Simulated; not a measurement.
# How long does CCSD(T) take for C4H4FN2?

C4H4FN2 (SMILES Fc1cccn[nH+]1) has 11 atoms, and is taken here with a charge of +1 and with spin multiplicity 1. A run at the CCSD(T)/def2-SVP level (118 basis functions) finished in 14 s, on 2 threads of an Intel Xeon. Every run below took under a minute.

Neighbour distances include: C–F 1.29 Å, N–N 1.31 Å, C–N 1.31 to 1.33 Å, C–C 1.38 to 1.41 Å. Single points, computed with an electronic-structure code. Each one ran with 2 threads of an Intel Xeon.

| Method | Basis | Energy (hartree) | Correlation energy (hartree) | Wall time | Notes |
| --- | --- | --- | --- | --- | --- |
| MP2 | def2-TZVPP (273 functions) | −363.24504 | −1.24537 | 12 s | 7 frozen orbitals |
| CCSD(T) | def2-SVP (118 functions) | −362.65184 | −1.07693 | 14 s | 7 frozen orbitals |

No cost ratio is given, since the runs differ in settings.

Another geometry was used too. Neighbour distances include: C–F 1.30 Å, N–N 1.30 Å, C–N 1.31 to 1.33 Å, C–C 1.38 to 1.41 Å. Single point, computed with an electronic-structure code. Settings: def2-SVP (118 functions); no search from other starts. r²SCAN-D4 took 1.6 s on 2 threads of an Intel Xeon. Result: energy −363.41718 hartree.

The CCSD(T)/def2-SVP run was launched with `dft run input.yaml --threads 2 --pin off --max-ram 4350MiB --events-out events.jsonl --progress --plain --runs-dir runs`.

Each time is the wall time of a single run on a host shared with other jobs, which makes it rough. The program was a development build of December 2026, and later builds may differ in speed. Unless noted, its times include a search for a lower state from other starts. The results hold for the settings shown, and need not be converged.
